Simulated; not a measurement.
# AlSi2H2F at 2 levels of theory: results, times and hardware

AlSi2H2F (SMILES [F][Al+][Si-]=[SiH2]) has 6 atoms, and is taken here as neutral and with spin multiplicity 1. A run at the r²SCAN-D4/def2-SVP level (78 basis functions) needed 4.2 s, on 1 thread of an AMD EPYC (Zen 3).

Neighbour distances: Si–Si 2.23 Å, Al–Si 2.36 Å, Al–F 1.69 Å, Si–H 1.49 Å. Single points, run with an electronic-structure code. Each run used 1 thread of an AMD EPYC (Zen 3).
- r²SCAN-D4 (def2-SVP, 78 functions; no search from other starts): 4.2 s; energy −922.00560 hartree
- HF (STO-3G, 34 functions): 0.84 s; energy −909.27914 hartree

No ratio is drawn from the two times, since the runs differ in settings.

The r²SCAN-D4/def2-SVP run was launched with `dft run input.yaml --threads 1 --pin off --max-ram 2610MiB --events-out events.jsonl --progress --plain --runs-dir runs`.

Times are wall-clock times, each measured once on a shared host, where other jobs can slow it. The times of the program are those of a development build of December 2026. Unless noted, its times include a search for a lower state from other starts. The results hold for the settings shown, and need not be converged.
